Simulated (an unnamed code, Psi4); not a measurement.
# C2H5FGe: results and run times by method

C2H5FGe (SMILES C[CH2][Ge][F]) has 9 atoms, and is taken here as neutral and with spin multiplicity 1. A run at the CCSD(T)/def2-TZVPP level (211 basis functions) finished in 1.7 min in the unnamed code, on 4 threads of an Arm Neoverse V1.

Neighbour distances: Ge–F 1.77 Å, Ge–C 1.99 Å, C–C 1.52 Å, C–H 1.09 to 1.10 Å. Single points, computed with the unnamed code. Hardware for each run: 4 threads of an Arm Neoverse V1.

| Method | Basis | Energy (hartree) | Correlation energy (hartree) | HOMO–LUMO gap (eV) | Dipole (D) | Wall time | Notes |
| --- | --- | --- | --- | --- | --- | --- | --- |
| LDA | def2-TZVPP (211 functions) | −2251.61408 | – | 2.30 | – | 1.0 s |  |
| BLYP-D4 | def2-TZVPP (211 functions) | −2256.18806 | – | 2.35 | – | 1.6 s |  |
| B97M-V | def2-TZVPP (211 functions) | −2255.73849 | – | 2.80 | – | 7.0 s |  |
| r²SCAN-D4 | def2-TZVPP (211 functions) | −2256.06201 | – | 2.72 | 2.02 | 4.2 s | also forces |
| BHLYP-D4 | def2-TZVPP (211 functions) | −2256.06375 | – | 6.17 | – | 2.5 s |  |
| HSE06-D4 | def2-TZVPP (211 functions) | −2255.70222 | – | 3.55 | – | 2.6 s |  |
| PBE0-D4 | def2-TZVPP (211 functions) | −2255.71109 | – | 4.32 | – | 2.3 s |  |
| PBE-QIDH | def2-TZVPP (211 functions) | −2255.35212 | – | – | – | 4.7 s | 12 frozen orbitals |
| MP2 | def2-QZVPP (410 functions) | −2254.74339 | −1.14636 | – | – | 20 s | 12 frozen orbitals |
| RPA@PBE | def2-TZVPP (211 functions) | −2254.81386 | −1.32843 | – | – | 5.5 s | 12 frozen orbitals |
| CCSD(T) | def2-TZVPP (211 functions) | −2254.43811 | −0.89184 | – | – | 1.7 min | 12 frozen orbitals |

On like hardware and at like settings, PBE-QIDH/def2-TZVPP took about 4.7 times as long as LDA/def2-TZVPP, RPA@PBE/def2-TZVPP about 5.5 times and CCSD(T)/def2-TZVPP about 100 times. No ratio to LDA/def2-TZVPP is drawn for r²SCAN-D4/def2-TZVPP or MP2/def2-QZVPP, since the runs differ in settings.

Neighbour distances: Ge–F 1.77 Å, Ge–C 1.99 Å, C–C 1.52 Å, C–H 1.09 to 1.10 Å. Single points, run with Psi4 1.11. Settings: density fitting. Each run used 2 threads of an Intel Xeon Platinum 8259CL (Cascade Lake).

| Method | Basis | Energy (hartree) | Correlation energy (hartree) | HOMO–LUMO gap (eV) | Dipole (D) | Notes |
| --- | --- | --- | --- | --- | --- | --- |
| PBE-D4 | def2-TZVPP (211 functions) | −2255.64927 | – | 2.40 | 1.95 |  |
| r²SCAN-D4 | def2-TZVPP (211 functions) | −2256.06193 | – | 2.73 | 2.01 |  |
| ωB97M-V | def2-TZVPP (211 functions) | −2255.97955 | – | 8.45 | 2.08 |  |
| MP2 | def2-QZVPP (410 functions) | −2254.74305 | −1.14610 | – | – | 12 frozen orbitals; density fitting for correlation |
| CCSD(T) | def2-TZVPP (211 functions) | −2254.43859 | −0.89239 | – | – | 12 frozen orbitals; density fitting for correlation |

No ratio to PBE-D4/def2-TZVPP is drawn for the higher levels, since the runs differ in settings.

The CCSD(T)/def2-TZVPP (unnamed code) run was launched with `dft run in.yaml --threads 4 --pin off --events-out ev --progress --plain --max-ram 10444MiB`.

Each time is the wall time of a single run on a shared host, where other jobs can slow it. The times of the unnamed code are those of a development build of December 2026. Unless noted, its times include a search for a lower state from other starts. Results belong to these settings; their convergence is not shown here.
